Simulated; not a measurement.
# C6N2O4Ru: results and run times by method

C6N2O4Ru has 13 atoms, and is taken here with a charge of +1 and with spin multiplicity 2. A run at the PBE0-D4/def2-TZVP level (412 basis functions) needed 9.0 s, on one NVIDIA H100 GPU and 2 threads of an AMD EPYC 7R13 (Zen 3). Every run below took under a minute.

Neighbour distances: Ru–C 1.96 to 2.06 Å, C–O 1.14 to 1.15 Å, C–N 1.18 Å. Single points, run with an electronic-structure code. Settings: def2-TZVP (412 functions); unrestricted; no search from other starts; density fitting; core potential. Hardware for each run: one NVIDIA H100 GPU and 2 threads of an AMD EPYC 7R13 (Zen 3).

| Method | Energy (hartree) | Wall time | Notes |
| --- | --- | --- | --- |
| PBE-D4 | −733.30534 | 5.5 s | started from an earlier run |
| revPBE-D4 | −733.89738 | 6.5 s | started from an earlier run |
| r²SCAN-D4 | −733.66200 | 8.5 s | started from an earlier run |
| CAM-B3LYP-D4 | −733.60720 | 11 s | started from an earlier run |
| PBE0-D4 | −733.19423 | 9.0 s |  |

No ratio to PBE-D4 is drawn for r²SCAN-D4, CAM-B3LYP-D4 or PBE0-D4, because of different settings or a start from an earlier run.

The PBE0-D4 run was launched with `dft run in.yaml --threads 2 --pin off --events-out ev --progress --plain --max-ram 22528MiB --backend cuda --devices 0, --max-vram 18GiB`.

Times are wall-clock times, each measured once on a host shared with other jobs, which makes it rough. Other jobs may have used the GPU too. The times of the program are those of a development build of December 2026. Results belong to these settings; their convergence is not shown here.
